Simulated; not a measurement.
# C6H6Cl2 at 3 levels of theory: results, times and hardware

C6H6Cl2 (SMILES ClC1C=CC=CC1Cl) has 14 atoms, and is taken here as neutral and with spin multiplicity 1. A run at the CCSD(T)/def2-SVP level (150 basis functions) needed 35 s, on 4 threads of an Arm Neoverse V1. Every run below took under a minute.

Neighbour distances: C–Cl 1.80 to 1.84 Å, C–C 1.35 to 1.53 Å, C–H 1.09 to 1.11 Å. Single points, computed with an electronic-structure code. Each one ran with 4 threads of an Arm Neoverse V1.

| Method | Basis | Energy (hartree) | Correlation energy (hartree) | Wall time | Notes |
| --- | --- | --- | --- | --- | --- |
| MP2 | def2-TZVPP (354 functions) | −1151.11106 | −1.34258 | 14 s | 16 frozen orbitals |
| CCSD(T) | def2-SVP (150 functions) | −1150.37291 | −1.17359 | 35 s | 16 frozen orbitals |

No ratio is drawn from the two times, since the runs differ in settings.

Another geometry was used too. Neighbour distances: C–Cl 1.79 to 1.82 Å, C–C 1.33 to 1.52 Å, C–H 1.08 to 1.10 Å. Single point, computed with an electronic-structure code. Settings: def2-SVP (150 functions); no search from other starts. r²SCAN-D4 took 2.5 s on 4 threads of an Arm Neoverse V1. Result: energy −1151.96169 hartree.

The CCSD(T)/def2-SVP run was launched with `dft run input.yaml --threads 4 --pin off --max-ram 7830MiB --events-out events.jsonl --progress --plain --runs-dir runs`.

Each time is the wall time of a single run on a shared host, where other jobs can slow it. The program was a development build of December 2026, and later builds may differ in speed. Unless noted, its times include a search for a lower state from other starts. Results belong to these settings; their convergence is not shown here.
